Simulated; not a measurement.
# The cost of calculations on Sn24SbHO47

The system is a supercell of composition Sn24SbHO47. A run at the HSE06 level (73 atoms, 1×1×1 shifted k mesh) finished in 9.0 min, on 7 threads of an Arm Neoverse V2. Every run below took under ten minutes.

Starting cell: 73 atoms, edges of 9.538, 9.538 and 9.636 Å, angles of 90°, 12.01 Å³ per atom. Relaxation of the atoms, computed with an electronic-structure code. Further output: populations. Settings: plane waves to 420 eV with PAW; a 1×1×1 shifted k mesh; no spin polarisation; symmetry off. PBEsol took 6.0 min on 7 threads of an Arm Neoverse V2. Result: gap 0.63 eV.

Cell: 73 atoms, edges of 9.538, 9.538 and 9.636 Å, angles of 90°, 12.01 Å³ per atom. Its atoms' positions may differ from those above. Single point with forces, populations and analysis of states, run with an electronic-structure code. Settings: plane waves to 420 eV with PAW; a 1×1×1 shifted k mesh; no spin polarisation; symmetry off. HSE06 took 9.0 min on 7 threads of an Arm Neoverse V2. Result: gap 1.29 eV, largest force 0.944 eV/Å.

The forces show that the atoms are well away from equilibrium.

The HSE06 run was launched with `dft run in.yaml --threads 7 --pin off --max-ram 13300MiB --runs-dir r --events-out ev --progress --plain`.

Each time is the wall time of a single run on a host shared with other jobs, which makes it rough. The times of the program are those of a development build of December 2026. Gaps lie between the cell's highest filled and lowest empty level on the k mesh. The results hold for the settings shown, and need not be converged.
